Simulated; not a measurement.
# AlBNH3F: results and run times by method

AlBNH3F has 7 atoms, and is taken here as neutral and with spin multiplicity 2. A run at the CCSD(T)/def2-SVP level (75 basis functions) took 15 s, on 1 thread of an Arm Neoverse V1.

Neighbour distances include: Al–N 1.74 Å, Al–B 2.17 Å, B–F 1.33 Å, Al–H 1.59 Å. Single points, run with an electronic-structure code. Settings: def2-SVP (75 functions); unrestricted. Each one ran with 1 thread of an Arm Neoverse V1.

| Method | Energy (hartree) | Correlation energy (hartree) | Wall time | Notes |
| --- | --- | --- | --- | --- |
| PBE | −423.08214 | – | 4.5 s |  |
| SVWN5 | −420.98823 | – | 2.0 s |  |
| r²SCAN | −423.30886 | – | 8.7 s |  |
| HF | −422.01319 | – | 3.9 s |  |
| B3LYP | −423.45562 | – | 5.1 s |  |
| PBE0-D4 | −423.11707 | – | 5.7 s |  |
| ωB97M-V | −423.34383 | – | 29 s |  |
| B2PLYP | −423.14445 | – | 9.6 s | 8 frozen orbitals |
| MP2 | −422.46748 | −0.45429 | 3.3 s | 8 frozen orbitals |
| RPA@PBE | −422.74430 | −0.79128 | 6.0 s | 8 frozen orbitals |
| CCSD(T) | −422.52044 | −0.50725 | 15 s | 8 frozen orbitals |

No ratio to PBE is drawn for the higher levels, because of different settings or searches for a lower state. MP2 gives 90 % of the correlation energy of CCSD(T).

The CCSD(T) run was launched with `dft run run.yaml --threads 1 --pin off --max-ram 3480MiB --events-out events.jsonl --progress --plain --runs-dir runs`.

Times are wall-clock times, each measured once on a shared host, where other jobs can slow it. The program was a development build of December 2026, and later builds may differ in speed. Unless noted, its times include a search for a lower state from other starts. Results belong to these settings; their convergence is not shown here.
